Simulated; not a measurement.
# CH8GeSi at 2 levels of theory: results, times and hardware

CH8GeSi has 11 atoms, and is taken here with a charge of −1 and with spin multiplicity 2. A run at the PBE0/def2-TZVPD level (206 basis functions) needed 11 s, on 2 threads of an Arm Neoverse V2.

Neighbour distances include: Ge–Si 2.38 Å, Si–C 1.88 Å, Ge–H 1.54 Å, Si–H 1.50 Å. Single point, run with an electronic-structure code. Settings: def2-TZVPD (206 functions); unrestricted; no search from other starts. PBE0 took 11 s on 2 threads of an Arm Neoverse V2. Result: energy −2408.95811 hartree.

Another geometry was used too. Neighbour distances include: Ge–Si 2.38 Å, Si–C 1.88 Å, Ge–H 1.54 Å, Si–H 1.49 Å. Single point with forces, computed with an electronic-structure code. Settings: def2-TZVPD (206 functions); unrestricted. revPBE took 26 s on 4 threads of an Arm Neoverse V2. Result: energy −2409.16490 hartree.

The PBE0 run was launched with `dft run input.yaml --threads 2 --pin off --max-ram 5220MiB --events-out events.jsonl --progress --plain --runs-dir runs`.

Each time is the wall time of a single run on a host shared with other jobs, which makes it rough. The program was a development build of December 2026, and later builds may differ in speed. Unless noted, its times include a search for a lower state from other starts. Results belong to these settings; their convergence is not shown here.
